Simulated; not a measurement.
# What HF and r²SCAN cost for Ga2H2Cl2F2

Ga2H2Cl2F2 (SMILES [F][Ga-]1([Cl])[F+][GaH2-][Cl+]1) has 8 atoms, and is taken here as neutral and with spin multiplicity 1. A run at the r²SCAN-D4/def2-SVP level (138 basis functions) needed 3.9 s, on 2 threads of an Arm Neoverse V2. Every run below took under ten seconds.

Neighbour distances: Ga–Cl 2.06 to 2.30 Å, Ga–F 1.75 to 2.12 Å, Ga–H 1.54 Å. Single points, computed with an electronic-structure code. Hardware for each run: 2 threads of an Arm Neoverse V2.
- r²SCAN-D4 (def2-SVP, 138 functions; no search from other starts): 3.9 s; energy −4970.12769 hartree, HOMO–LUMO gap 5.67 eV
- HF (STO-3G, 66 functions): 0.64 s; energy −4908.37384 hartree

No cost ratio is given, since the runs differ in settings.

The r²SCAN-D4/def2-SVP run was launched with `dft run input.yaml --threads 2 --pin off --max-ram 6090MiB --events-out events.jsonl --progress --plain --runs-dir runs`.

Each time is the wall time of a single run on a shared host, where other jobs can slow it. The times of the program are those of a development build of December 2026. Unless noted, its times include a search for a lower state from other starts. The results hold for the settings shown, and need not be converged.
